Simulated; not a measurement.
# Timings for TiRu2Sn: PBE and r²SCAN

The system is a crystal of composition TiRu2Sn. A relaxation of cell and atoms at the r²SCAN level (4 atoms, 12×12×12 k mesh) finished in 75 s, on 1 thread of an Intel Xeon Platinum 8488C (Sapphire Rapids). Every run below took under five minutes.

Starting cell: 4 atoms, space group Fm-3m, edges of 4.452 Å, angles of 60°, 15.60 Å³ per atom. Relaxations of cell and atoms, run with an electronic-structure code. Settings: a 12×12×12 k mesh; no spin polarisation.
- PBE (plane waves to 420 eV with PAW): 36 s on 1 thread of an Arm Neoverse V1; relaxed volume 15.59 Å³/atom, no gap
- r²SCAN (plane waves to 500 eV with PAW): 75 s on 1 thread of an Intel Xeon Platinum 8488C (Sapphire Rapids); relaxed volume 15.27 Å³/atom, gap 0.14 eV

No cost ratio is given, since the runs differ in hardware and settings.

The r²SCAN run was launched with `dft run input.yaml --threads 1 --pin off --max-ram 2560MiB --backend cpu --events-out ev --progress --plain --runs-dir out`.

Each time is the wall time of a single run on a shared host, where other jobs can slow it. The program was a development build of December 2026, and later builds may differ in speed. Gaps are read on the k mesh, which can miss the band edges. The results hold for the settings shown, and need not be converged.
